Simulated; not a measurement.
# Timings for CHOSi: HF and r²SCAN

CHOSi (SMILES [C+]#[SiH-][O-]) has 4 atoms, and is taken here with a charge of −1 and with spin multiplicity 1. A run at the r²SCAN-D4/def2-SVPD level (75 basis functions) took 1.4 s, on 1 thread of an Intel Xeon Platinum 8259CL (Cascade Lake). Every run below took under ten seconds.

Neighbour distances: Si–O 1.54 Å, Si–C 1.79 Å, Si–H 1.54 Å. Single points, computed with an electronic-structure code. Each run used 1 thread of an Intel Xeon Platinum 8259CL (Cascade Lake).
- r²SCAN-D4 (def2-SVPD, 75 functions; no search from other starts): 1.4 s; energy −403.02754 hartree, HOMO–LUMO gap 0.55 eV
- HF (STO-3G, 20 functions): 0.16 s; energy −396.95249 hartree

No ratio is drawn from the two times, since the runs differ in settings. The highest filled level lies above zero in at least one run, where the extra charge is then held only by the finite basis.

The r²SCAN-D4/def2-SVPD run was launched with `dft run input.yaml --threads 1 --pin off --max-ram 2610MiB --events-out events.jsonl --progress --plain --runs-dir runs`.

Each time is the wall time of a single run on a shared host, where other jobs can slow it. The program was a development build of December 2026, and later builds may differ in speed. Unless noted, its times include a search for a lower state from other starts. The results hold for the settings shown, and need not be converged.
